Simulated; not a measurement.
# C2H3F3Ge at 3 levels of theory: results, times and hardware

C2H3F3Ge has 9 atoms, and is taken here as neutral and with spin multiplicity 3, which need not be its ground state. A run at the PBE0-D4/def2-TZVP level (221 basis functions) needed 6.0 s, on 4 threads of an Intel Xeon Platinum 8259CL (Cascade Lake). Every run below took under ten seconds.

Neighbour distances: Ge–F 1.72 Å, Ge–C 1.90 Å, C–C 1.34 Å, C–H 1.09 Å. Single points, run with an electronic-structure code. Settings: def2-TZVP (221 functions); unrestricted; no search from other starts. Hardware for each run: 4 threads of an Intel Xeon Platinum 8259CL (Cascade Lake).
- PBE-D4 (started from an earlier run): 3.6 s; energy −2453.96174 hartree
- r²SCAN-D4 (started from an earlier run): 6.5 s; energy −2454.49637 hartree
- PBE0-D4: 6.0 s; energy −2454.02655 hartree

No ratio to PBE-D4 is drawn for r²SCAN-D4 or PBE0-D4, because of different settings or a start from an earlier run.

The PBE0-D4 run was launched with `dft run in.yaml --threads 4 --pin off --events-out ev --progress --plain --max-ram 8704MiB`.

Times are wall-clock times, each measured once on a shared host, where other jobs can slow it. The times of the program are those of a development build of December 2026. The results hold for the settings shown, and need not be converged.
